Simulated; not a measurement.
# What HF and r²SCAN cost for AlGeHClF2

AlGeHClF2 (SMILES F.[F][Al]([Cl])[Ge]) has 6 atoms, and is taken here as neutral and with spin multiplicity 2. A run at the r²SCAN-D4/def2-SVP level (101 basis functions) needed 4.5 s, on 2 threads of an Intel Xeon Platinum 8259CL (Cascade Lake). Every run below took under ten seconds.

Neighbour distances: Al–Ge 2.44 Å, Al–Cl 2.05 Å, Al–F 1.73 Å, F–H 0.97 Å. No bond of normal length joins AlGeClF and HF, which come within 1.59 Å. Single points, run with an electronic-structure code. Settings: unrestricted. Each run used 2 threads of an Intel Xeon Platinum 8259CL (Cascade Lake).

| Method | Basis | Energy (hartree) | Wall time | Notes |
| --- | --- | --- | --- | --- |
| r²SCAN-D4 | def2-SVP (101 functions) | −2979.25737 | 4.5 s | no search from other starts |
| HF | STO-3G (47 functions) | −2942.05105 | 1.3 s |  |

No ratio is drawn from the two times, since the runs differ in settings.

The r²SCAN-D4/def2-SVP run was launched with `dft run input.yaml --threads 2 --pin off --max-ram 4350MiB --events-out events.jsonl --progress --plain --runs-dir runs`.

Each time is the wall time of a single run on a shared host, where other jobs can slow it. The program was a development build of December 2026, and later builds may differ in speed. Unless noted, its times include a search for a lower state from other starts. Results belong to these settings; their convergence is not shown here.
